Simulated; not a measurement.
# Timings for TiHSeClF2: LDA, CCSD(T) and more

TiHSeClF2 (SMILES [F][Ti]([F])([Cl])[SeH]) has 6 atoms, and is taken here as neutral and with spin multiplicity 1. A run at the CCSD(T)/def2-TZVPP level (230 basis functions) took 5.1 min, on 4 threads of an Arm Neoverse V2.

Neighbour distances: Ti–Se 2.40 Å, Ti–Cl 2.18 Å, Ti–F 1.73 to 1.74 Å, Se–H 1.47 Å. Single points, computed with an electronic-structure code. Each one ran with 4 threads of an Arm Neoverse V2.

| Method | Basis | Energy (hartree) | Correlation energy (hartree) | HOMO–LUMO gap (eV) | Dipole (D) | Wall time | Notes |
| --- | --- | --- | --- | --- | --- | --- | --- |
| LDA | def2-TZVPP (230 functions) | −3903.69597 | – | 2.51 | – | 1.5 s |  |
| revPBE-D4 | def2-TZVPP (230 functions) | −3911.45757 | – | 2.61 | – | 2.7 s |  |
| B97M-V | def2-TZVPP (230 functions) | −3911.04220 | – | 2.96 | – | 12 s |  |
| r²SCAN-D4 | def2-TZVPP (230 functions) | −3911.74612 | – | 2.91 | 0.97 | 7.5 s | also forces |
| HSE06-D4 | def2-TZVPP (230 functions) | −3911.03106 | – | 3.86 | – | 5.5 s |  |
| PBE0-D4 | def2-TZVPP (230 functions) | −3911.05176 | – | 4.63 | – | 4.5 s |  |
| ωB97X-V | def2-TZVPP (230 functions) | −3911.38391 | – | 8.92 | – | 12 s |  |
| PBE-QIDH | def2-TZVPP (230 functions) | −3910.50596 | – | – | – | 8.5 s | 21 frozen orbitals |
| MP2 | def2-QZVPP (396 functions) | −3909.44230 | −1.80685 | – | – | 21 s | 21 frozen orbitals |
| RPA@PBE | def2-TZVPP (230 functions) | −3909.55993 | −2.14178 | – | – | 6.5 s | 21 frozen orbitals |
| CCSD(T) | def2-TZVPP (230 functions) | −3909.02799 | −1.47716 | – | – | 5.1 min | 21 frozen orbitals |

On like hardware and at like settings, PBE-QIDH/def2-TZVPP took about 5.7 times as long as LDA/def2-TZVPP, RPA@PBE/def2-TZVPP about 4.3 times and CCSD(T)/def2-TZVPP about 200 times. No ratio to LDA/def2-TZVPP is drawn for r²SCAN-D4/def2-TZVPP or MP2/def2-QZVPP, since the runs differ in settings.

The CCSD(T)/def2-TZVPP run was launched with `dft run in.yaml --threads 4 --pin off --events-out ev --progress --plain --max-ram 10444MiB`.

Times are wall-clock times, each measured once on a shared host, where other jobs can slow it. The times of the program are those of a development build of December 2026. Unless noted, its times include a search for a lower state from other starts. The results hold for the settings shown, and need not be converged.
